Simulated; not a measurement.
# NHSO at 3 levels of theory: results, times and hardware

NHSO (SMILES O=NS) has 4 atoms, and is taken here as neutral and with spin multiplicity 1. A run at the CCSD(T)/def2-TZVPP level (118 basis functions) needed 17 s, on 1 thread of an Intel Xeon Platinum 8488C (Sapphire Rapids).

Neighbour distances: N–S 1.66 Å, N–O 1.20 Å, S–H 1.36 Å. Single points, computed with an electronic-structure code. Each one ran with 1 thread of an Intel Xeon Platinum 8488C (Sapphire Rapids).
- r²SCAN-D4 (def2-SVP, 51 functions; no search from other starts): 1.4 s; energy −528.35783 hartree
- HF (STO-3G, 20 functions): 0.18 s; energy −521.24204 hartree

No ratio is drawn from the two times, since the runs differ in settings.

Another geometry was used too. Neighbour distances: N–S 1.91 Å, N–O 1.17 Å, S–H 1.35 Å. Single point, run with an electronic-structure code. Settings: def2-TZVPP (118 functions). CCSD(T) (7 frozen orbitals) took 17 s on 1 thread of an Intel Xeon Platinum 8488C (Sapphire Rapids). Result: energy −528.04734 hartree, correlation energy −0.66720 hartree.

The CCSD(T)/def2-TZVPP run was launched with `dft run input.yaml --threads 1 --pin off --max-ram 2610MiB --events-out events.jsonl --progress --plain --runs-dir runs`.

Times are wall-clock times, each measured once on a shared host, where other jobs can slow it. The program was a development build of December 2026, and later builds may differ in speed. Unless noted, its times include a search for a lower state from other starts. Results belong to these settings; their convergence is not shown here.
